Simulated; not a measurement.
# The cost of calculations on InAlSnNH3

InAlSnNH3 has 7 atoms, and is taken here as neutral and with spin multiplicity 1. A run at the r²SCAN-D4/def2-SVP level (99 basis functions) took 1.9 s, on 1 thread of an Intel Xeon 6975P-C (Granite Rapids). Every run below took under ten seconds.

Neighbour distances include: Al–Sn 2.54 Å, In–N 2.18 Å, Al–N 1.77 Å, Sn–H 1.82 Å. Single points, run with an electronic-structure code. Each run used 1 thread of an Intel Xeon 6975P-C (Granite Rapids).
- r²SCAN-D4 (def2-SVP, 99 functions; no search from other starts; core potential): 1.9 s; energy −703.41147 hartree, HOMO–LUMO gap 2.77 eV
- HF (STO-3G, 71 functions): 1.3 s; energy −11940.60265 hartree

No ratio is drawn from the two times, since the runs differ in settings.

The r²SCAN-D4/def2-SVP run was launched with `dft run input.yaml --threads 1 --pin off --max-ram 2610MiB --events-out events.jsonl --progress --plain --runs-dir runs`.

Times are wall-clock times, each measured once on a host shared with other jobs, which makes it rough. The times of the program are those of a development build of December 2026. Unless noted, its times include a search for a lower state from other starts. The results hold for the settings shown, and need not be converged.
